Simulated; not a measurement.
# The cost of calculations on Cd3H12Te3

Cd3H12Te3 has 18 atoms, and is taken here with a charge of +1 and with spin multiplicity 2. A run at the PBE0-D4/def2-SVP level (231 basis functions) finished in 47 s, on 4 threads of an Arm Neoverse V2. Every run below took under a minute.

Neighbour distances: Cd–Te 3.46 Å, Te–H 1.66 Å, Cd–H 1.68 Å. Single points, run with an electronic-structure code. Settings: def2-SVP (231 functions); unrestricted; no search from other starts; core potential. Each run used 4 threads of an Arm Neoverse V2.
- PBE-D4 (started from an earlier run): 13 s; energy −1313.97417 hartree
- LC-ωPBE (started from an earlier run): 36 s; energy −1314.12765 hartree
- PBE0-D4: 47 s; energy −1313.99450 hartree

No ratio to PBE-D4 is drawn for LC-ωPBE or PBE0-D4, because of different settings or a start from an earlier run.

The PBE0-D4 run was launched with `dft run in.yaml --threads 4 --pin off --events-out ev --progress --plain --max-ram 4787MiB`.

Each time is the wall time of a single run on a host shared with other jobs, which makes it rough. The program was a development build of December 2026, and later builds may differ in speed. The results hold for the settings shown, and need not be converged.
